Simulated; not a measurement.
# The cost of calculations on BH4O3F

BH4O3F has 9 atoms, and is taken here as neutral and with spin multiplicity 1. A run at the CCSD(T)/def2-TZVPP level (211 basis functions) needed 96 s, on 4 threads of an Arm Neoverse V1.

Neighbour distances: B–F 1.34 Å, B–O 1.36 Å, O–H 0.96 Å. No bond of normal length joins BH2O2F and H2O, which come within 2.33 Å. The geometry need not be a minimum. Single points, run with an electronic-structure code. Each one ran with 4 threads of an Arm Neoverse V1.

| Method | Basis | Energy (hartree) | Correlation energy (hartree) | HOMO–LUMO gap (eV) | Wall time | Notes |
| --- | --- | --- | --- | --- | --- | --- |
| BLYP-D4 | def2-TZVPP (211 functions) | −353.06607 | – | – | 1.3 s |  |
| PBE-D4 | def2-TZVPP (211 functions) | −352.73976 | – | – | 1.2 s |  |
| B97M-V | def2-TZVPP (211 functions) | −353.01727 | – | – | 5.5 s |  |
| r²SCAN-D4 | def2-TZVPP (211 functions) | −352.94719 | – | – | 2.5 s |  |
| HF | STO-3G (29 functions) | −346.38006 | – | – | 0.10 s |  |
| B3LYP-D4 | def2-TZVPP (211 functions) | −353.12941 | – | – | 1.8 s |  |
| PBE0-D4 | def2-TZVPP (211 functions) | −352.74490 | – | 9.25 | 1.8 s |  |
| ωB97M-V | def2-TZVPP (211 functions) | −353.01162 | – | – | 5.0 s |  |
| PBE-QIDH | def2-TZVPP (211 functions) | −352.70192 | – | – | 3.1 s | 5 frozen orbitals |
| MP2 | def2-QZVPP (405 functions) | −352.58308 | −1.17615 | – | 12 s | 5 frozen orbitals |
| RPA@PBE | def2-TZVPP (211 functions) | −352.98159 | −1.64564 | – | 3.7 s | 5 frozen orbitals |
| CCSD(T) | def2-TZVPP (211 functions) | −352.52256 | −1.13212 | – | 96 s | 5 frozen orbitals |

At the same numerical settings on the same kind of machine, PBE-QIDH/def2-TZVPP took about 2.6 times as long as PBE-D4/def2-TZVPP, RPA@PBE/def2-TZVPP about 3.1 times and CCSD(T)/def2-TZVPP about 80 times. No ratio to PBE-D4/def2-TZVPP is drawn for MP2/def2-QZVPP, since the runs differ in settings.

The CCSD(T)/def2-TZVPP run was launched with `dft run in.yaml --threads 4 --pin off --events-out ev --progress --plain --max-ram 9574MiB`.

Times are wall-clock times, each measured once on a host shared with other jobs, which makes it rough. The program was a development build of December 2026, and later builds may differ in speed. Unless noted, its times include a search for a lower state from other starts. Results belong to these settings; their convergence is not shown here.
